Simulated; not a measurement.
# Timings for Be2Te3: PBE, CCSD(T) and more

Be2Te3 has 5 atoms, and is taken here with a charge of −1 and with spin multiplicity 4, which need not be its ground state. A run at the CCSD(T)/def2-SVPD level (129 basis functions) took 2.9 min, on 4 threads of an Arm Neoverse V2, building on an earlier run.

Neighbour distances: Te–Te 3.30 Å, Be–Te 2.28 to 2.61 Å. Single points, computed with an electronic-structure code. Settings: unrestricted; no search from other starts. Each run used 4 threads of an Arm Neoverse V2.

| Method | Basis | Energy (hartree) | Correlation energy (hartree) | Wall time | Notes |
| --- | --- | --- | --- | --- | --- |
| PBE-D4 | def2-TZVPD (221 functions) | −833.67279 | – | 6.5 s | core potential; started from an earlier run |
| r²SCAN-D4 | def2-TZVPD (221 functions) | −834.04584 | – | 13 s | core potential; started from an earlier run |
| HF | STO-3G (91 functions) | −19670.41101 | – | 2.5 s |  |
| HSE06-D4 | def2-TZVPD (221 functions) | −833.72622 | – | 13 s | core potential; started from an earlier run |
| PBE0-D4 | def2-TZVPD (221 functions) | −833.73313 | – | 12 s | core potential; started from an earlier run |
| PBE-QIDH | def2-TZVPD (221 functions) | −833.23520 | – | 21 s | 12 frozen orbitals; core potential; started from an earlier run |
| MP2 | def2-TZVPD (221 functions) | −831.94610 | −1.49253 | 11 s | 12 frozen orbitals; core potential; started from an earlier run |
| CCSD(T) | def2-SVPD (129 functions) | −830.84808 | −0.45194 | 2.9 min | 12 frozen orbitals; core potential; started from an earlier run |

No ratio to PBE-D4/def2-TZVPD is drawn for the higher levels, because of different settings or a start from an earlier run. The highest filled level lies above zero in at least one run, where the extra charge is then held only by the finite basis.

The CCSD(T)/def2-SVPD run was launched with `dft run in.yaml --threads 4 --pin off --events-out ev --progress --plain --max-ram 4787MiB`.

Times are wall-clock times, each measured once on a shared host, where other jobs can slow it. The times of the program are those of a development build of December 2026. Results belong to these settings; their convergence is not shown here.
